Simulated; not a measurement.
# ZrTa3N4: results and run times by method

The system is a crystal of composition ZrTa3N4. A run at the r²SCAN level (8 atoms, 12×12×4 k mesh) needed 39 s, on 1 thread of an Intel Xeon Platinum 8259CL (Cascade Lake).

Cell: 8 atoms, space group P-6m2, edges of 2.987, 2.987 and 11.637 Å, angles of 90°, 90° and 120°, 11.24 Å³ per atom. Single points with forces and stress, run with an electronic-structure code. Settings: no spin polarisation. Each run used 1 thread of an Intel Xeon Platinum 8259CL (Cascade Lake).

| Method | Basis | k mesh | Gap (eV) | Pressure (GPa) | Largest force (eV/Å) | Wall time |
| --- | --- | --- | --- | --- | --- | --- |
| PBE | PAW, 420 eV | 12×12×2 | none | 0.1 | 0.016 | 11 s |
| r²SCAN | PAW, 500 eV | 12×12×4 | none | −4.0 | 0.066 | 39 s |

No cost ratio is given, since the runs differ in settings.

The r²SCAN run was launched with `dft run input.yaml --threads 1 --pin off --max-ram 2560MiB --backend cpu --events-out ev --progress --plain --runs-dir out`.

Each time is the wall time of a single run on a host shared with other jobs, which makes it rough. The program was a development build of December 2026, and later builds may differ in speed. Results belong to these settings; their convergence is not shown here.
